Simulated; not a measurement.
# The cost of calculations on CH2FGaGe

CH2FGaGe has 6 atoms, and is taken here as neutral and with spin multiplicity 3, which need not be its ground state. A run at the PBE0/def2-TZVPD level (203 basis functions) finished in 21 s, on 2 threads of an Intel Xeon 6975P-C (Granite Rapids).

Neighbour distances include: Ga–Ge 2.87 Å, Ge–F 2.15 Å, Ga–F 1.94 Å, Ge–C 1.85 Å. Single point, run with an electronic-structure code. Settings: def2-TZVPD (203 functions); unrestricted. PBE0 took 21 s on 2 threads of an Intel Xeon 6975P-C (Granite Rapids). Result: energy −4140.31418 hartree.

Another geometry was used too. Neighbour distances include: Ga–Ge 2.82 Å, Ge–F 2.08 Å, Ga–F 1.93 Å, Ge–C 1.85 Å. Single point, run with an electronic-structure code. Settings: def2-SVP (102 functions); unrestricted; no search from other starts. r²SCAN-D4 took 2.8 s on 2 threads of an Intel Xeon 6975P-C (Granite Rapids). Result: energy −4140.22200 hartree.

The PBE0/def2-TZVPD run was launched with `dft run input.yaml --threads 2 --pin off --max-ram 4350MiB --events-out events.jsonl --progress --plain --runs-dir runs`.

Times are wall-clock times, each measured once on a shared host, where other jobs can slow it. The times of the program are those of a development build of December 2026. Unless noted, its times include a search for a lower state from other starts. The results hold for the settings shown, and need not be converged.
